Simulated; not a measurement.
# Timings for SiHOBr3: r²SCAN and PBE0

SiHOBr3 (SMILES O[Si](Br)(Br)Br) has 6 atoms, and is taken here as neutral and with spin multiplicity 3, which need not be its ground state. A run at the PBE0/def2-SVPD level (178 basis functions) finished in 74 s, on 2 threads of an Arm Neoverse V1.

Neighbour distances: Si–Br 2.19 to 2.21 Å, Si–O 1.64 Å, O–H 0.96 Å. Single point, run with an electronic-structure code. Settings: def2-SVPD (178 functions); unrestricted. PBE0 took 74 s on 2 threads of an Arm Neoverse V1. Result: energy −8085.61018 hartree.

Another geometry was used too. Neighbour distances: Si–Br 2.19 to 2.21 Å, Si–O 1.60 Å, O–H 0.95 Å. Single point, computed with an electronic-structure code. Settings: def2-SVP (133 functions); unrestricted; no search from other starts. r²SCAN-D4 took 6.6 s on 2 threads of an Arm Neoverse V1. Result: energy −8086.59973 hartree.

The PBE0/def2-SVPD run was launched with `dft run input.yaml --threads 2 --pin off --max-ram 6090MiB --events-out events.jsonl --progress --plain --runs-dir runs`.

Times are wall-clock times, each measured once on a shared host, where other jobs can slow it. The program was a development build of December 2026, and later builds may differ in speed. Unless noted, its times include a search for a lower state from other starts. The results hold for the settings shown, and need not be converged.
